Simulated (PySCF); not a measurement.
C4H10AsB at 2 levels of theory: results, times and hardware

C4H10AsB has 16 atoms, and is taken here as neutral and with spin multiplicity 1. A TDDFT calculation at the PBE0/def2-SVPD level (218 basis functions) needed 33 s in PySCF, on 1 thread of an Arm Neoverse V1. Every run below took under a minute.

Neighbour distances include: C–C 1.21 to 1.44 Å, B–C 1.50 to 1.58 Å, As–H 1.49 to 1.50 Å, C–H 1.09 Å. No bond of normal length joins C4H7B and AsH3, which come within 3.02 Å. TDDFT calculations with polarisability, run with PySCF 2.14.0 (with in-house routines). Settings: density fitting. Each run used 1 thread of an Arm Neoverse V1.

Method  Basis                      Lowest singlet excitation (eV)  HOMO–LUMO gap (eV)  Wall time  Notes
OLYP    3-21G (87 functions)       3.77                            3.73                10 s       3 singlets and 2 triplets
PBE0    def2-SVPD (218 functions)  3.97                            5.66                33 s       6 singlets and 2 triplets

No ratio is drawn from the two times, since the runs differ in settings.

Times are wall-clock times, each measured once on a shared host, where other jobs can slow it. Results belong to these settings; their convergence is not shown here.
